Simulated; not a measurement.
How long does r²SCAN take for CdS2?

The system is a crystal of composition CdS2. A run at the r²SCAN level (3 atoms, 14×14×10 k mesh) finished in 2.9 min, on 1 thread of an Intel Xeon Platinum 8375C (Ice Lake).

Cell: 3 atoms, space group R-3m, edges of 4.177, 4.177 and 5.272 Å, angles of 113.3°, 113.3° and 60°, 23.62 Å³ per atom. Single points with forces, stress, bands on a path, DOS, Bader charges, populations and fields on a grid, computed with an electronic-structure code. Settings: a 14×14×10 k mesh; no spin polarisation. Each run used 1 thread of an Intel Xeon Platinum 8375C (Ice Lake).

Method  Basis        Gap (eV)  Pressure (GPa)  Largest force (eV/Å)  Wall time
LDA     PAW, 420 eV  none      −4.9            0.126                 96 s
PBE     PAW, 420 eV  none      0.0             0.001                 98 s
r²SCAN  PAW, 500 eV  none      −1.7            0.136                 2.9 min

No ratio to PBE is drawn for r²SCAN, since the runs differ in settings.

The r²SCAN run was launched with:
    dft run input.yaml --threads 1 --pin off --max-ram 2560MiB --backend cpu --events-out ev --progress --plain --runs-dir out

Each time is the wall time of a single run on a shared host, where other jobs can slow it. The times of the program are those of a development build of December 2026. Results belong to these settings; their convergence is not shown here.
